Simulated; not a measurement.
InSnH4O2Cl: results and run times by method

InSnH4O2Cl has 9 atoms, and is taken here as neutral and with spin multiplicity 1. A run at the r²SCAN-D4/def2-SVP level (118 basis functions) needed 1.7 s, on 2 threads of an Intel Xeon 6975P-C (Granite Rapids). Every run below took under ten seconds.

Neighbour distances include: Sn–Cl 2.33 Å, Sn–O 2.35 Å, In–O 2.16 Å, In–H 1.67 Å. Single points, computed with an electronic-structure code. Each one ran with 2 threads of an Intel Xeon 6975P-C (Granite Rapids).

Method     Basis                     Energy (hartree)  HOMO–LUMO gap (eV)  Wall time  Notes
r²SCAN-D4  def2-SVP (118 functions)  −1017.38854       4.32                1.7 s      no search from other starts; core potential
HF         STO-3G (77 functions)     −12250.91357      –                   0.98 s

No cost ratio is given, since the runs differ in settings.

The r²SCAN-D4/def2-SVP run was launched with:
    dft run input.yaml --threads 2 --pin off --max-ram 4350MiB --events-out events.jsonl --progress --plain --runs-dir runs

Each time is the wall time of a single run on a shared host, where other jobs can slow it. The program was a development build of December 2026, and later builds may differ in speed. Unless noted, its times include a search for a lower state from other starts. Results belong to these settings; their convergence is not shown here.
